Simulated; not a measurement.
# The cost of calculations on C2H6OSSi

C2H6OSSi has 11 atoms, and is taken here with a charge of +1 and with spin multiplicity 2. A run at the ωB97M-V/def2-SVP level (108 basis functions) finished in 15 s, on 4 threads of an Arm Neoverse V1. Every run below took under a minute.

Neighbour distances include: C–S 1.75 Å, Si–C 1.89 Å, C–O 1.36 Å, C–C 1.34 Å. Single points with forces, computed with an electronic-structure code. Settings: unrestricted. Each one ran with 4 threads of an Arm Neoverse V1.

| Method | Basis | Energy (hartree) | Wall time |
| --- | --- | --- | --- |
| PBE | STO-3G (39 functions) | −832.17832 | 1.5 s |
| ωB97M-V | def2-SVP (108 functions) | −841.92336 | 15 s |

No ratio is drawn from the two times, since the runs differ in settings.

The ωB97M-V/def2-SVP run was launched with `dft run in.yaml --threads 4 --pin off --events-out ev --progress --plain --max-ram 10444MiB`.

Each time is the wall time of a single run on a shared host, where other jobs can slow it. The times of the program are those of a development build of December 2026. Unless noted, its times include a search for a lower state from other starts. Results belong to these settings; their convergence is not shown here.
